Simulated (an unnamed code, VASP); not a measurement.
# Timings for BeTl3: PBE and r²SCAN

The system is a periodic cell of composition BeTl3. A run at the r²SCAN level (4 atoms, 8×8×8 k mesh) finished in 3.1 min in VASP, with 1 MPI rank on an Intel Xeon Platinum 8488C (Sapphire Rapids).

Starting cell: 4 atoms, edges of 4.508, 4.508 and 4.462 Å, angles of 90°, 22.67 Å³ per atom. Relaxation of cell and atoms, run with the unnamed code. Settings: plane waves to 420 eV with PAW; a 4×4×4 k mesh; no spin polarisation; PBE. Result: relaxed volume 26.11 Å³/atom, no gap.

Another cell: 4 atoms, space group Pm-3m, edges of 4.424 Å, angles of 90°, 21.65 Å³ per atom. Single point, computed with VASP 6.6.1. Settings: plane waves to 660 eV with PAW (Be, Tl_d); an 8×8×8 k mesh; no spin polarisation. r²SCAN took 3.1 min with 1 MPI rank on an Intel Xeon Platinum 8488C (Sapphire Rapids). Result: no gap, pressure 8.7 GPa.

The time of r²SCAN includes a first step with PBE, which took 47 s.

Each step of the r²SCAN run was launched with `mpirun -np 1 vasp_std > vasp.out`.

Each time is the wall time of a single run on a shared host, where other jobs can slow it. The results hold for the settings shown, and need not be converged.
